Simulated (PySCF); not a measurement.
# How long does PBE0 take for C8H10OS?

C8H10OS (SMILES CS(=O)Cc1ccccc1) has 20 atoms, and is taken here as neutral and with spin multiplicity 1. An NMR calculation at the PBE0/pcSseg-1 level (227 basis functions) needed 44 s in PySCF, on 1 thread of an Arm Neoverse V1. Every run below took under a minute.

Neighbour distances: S–O 1.50 Å, C–S 1.81 to 1.85 Å, C–C 1.39 to 1.49 Å, C–H 1.09 to 1.10 Å. NMR calculations, run with PySCF 2.14.0 (with in-house routines). Settings: pcSseg-1 (227 functions); density fitting; continuum solvent, chloroform. Each one ran with 1 thread of an Arm Neoverse V1.

| Method | Mean C shielding (ppm) | Mean H shielding (ppm) | HOMO–LUMO gap (eV) | Wall time |
| --- | --- | --- | --- | --- |
| PBE0 | 69.5 | 26.02 | 5.97 | 44 s |
| WP04 | 57.8 | 26.51 | 5.06 | 45 s |
| ωB97X-D | 68.8 | 26.13 | 9.51 | 57 s |

Each time is the wall time of a single run on a host shared with other jobs, which makes it rough. Results belong to these settings; their convergence is not shown here.
